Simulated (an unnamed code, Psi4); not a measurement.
# Timings for CH3BFN: PBE, CCSD(T) and more

CH3BFN has 7 atoms, and is taken here with a charge of −1 and with spin multiplicity 2. A run at the CCSD(T)/def2-SVPD level (107 basis functions) finished in 2.9 min in the unnamed code, on 1 thread of an Arm Neoverse V1.

Neighbour distances include: C–F 1.34 Å, C–N 1.26 Å, B–C 1.56 Å, N–H 1.02 Å. Single points, computed with the unnamed code. Settings: unrestricted. Hardware for each run: 1 thread of an Arm Neoverse V1.

| Method | Basis | Energy (hartree) | Correlation energy (hartree) | Wall time | Notes |
| --- | --- | --- | --- | --- | --- |
| BLYP | def2-SVPD (107 functions) | −219.13296 | – | 13 s |  |
| PBE | def2-SVPD (107 functions) | −218.93877 | – | 13 s |  |
| r²SCAN | def2-SVPD (107 functions) | −219.07267 | – | 25 s |  |
| HF | def2-SVPD (107 functions) | −217.98877 | – | 5.7 s |  |
| B3LYP | 6-31G* (66 functions) | −219.31462 | – | 8.1 s |  |
| MP2 | def2-SVPD (107 functions) | −218.58330 | −0.59453 | 6.6 s | 4 frozen orbitals |
| CCSD(T) | def2-SVPD (107 functions) | −218.63577 | −0.64700 | 2.9 min | 4 frozen orbitals |

No ratio to PBE/def2-SVPD is drawn for the higher levels, because of different settings or searches for a lower state. The highest filled level lies above zero in at least one run, where the extra charge is then held only by the finite basis. MP2/def2-SVPD gives 92 % of the correlation energy of CCSD(T)/def2-SVPD.

The geometry is the same as above. Single points, run with Psi4 1.11. Settings: def2-SVPD (107 functions); unrestricted.

| Method | Energy (hartree) | Correlation energy (hartree) | Notes |
| --- | --- | --- | --- |
| HF | −217.98877 | – |  |
| ωB97M-V | −219.10445 | – |  |
| B2PLYP | −218.98571 | – | 4 frozen orbitals |
| MP2 | −218.58330 | −0.59453 | 4 frozen orbitals |
| MP3 | −218.60405 | −0.61528 | 4 frozen orbitals |

The highest filled level lies above zero in at least one run, where the extra charge is then held only by the finite basis.

The CCSD(T)/def2-SVPD run was launched with `dft run input.yaml --threads 1 --pin off --max-ram 2610MiB --events-out events.jsonl --progress --plain --runs-dir runs`.

Times are wall-clock times, each measured once on a host shared with other jobs, which makes it rough. The unnamed code was a development build of December 2026, and later builds may differ in speed. Unless noted, its times include a search for a lower state from other starts. The results hold for the settings shown, and need not be converged.
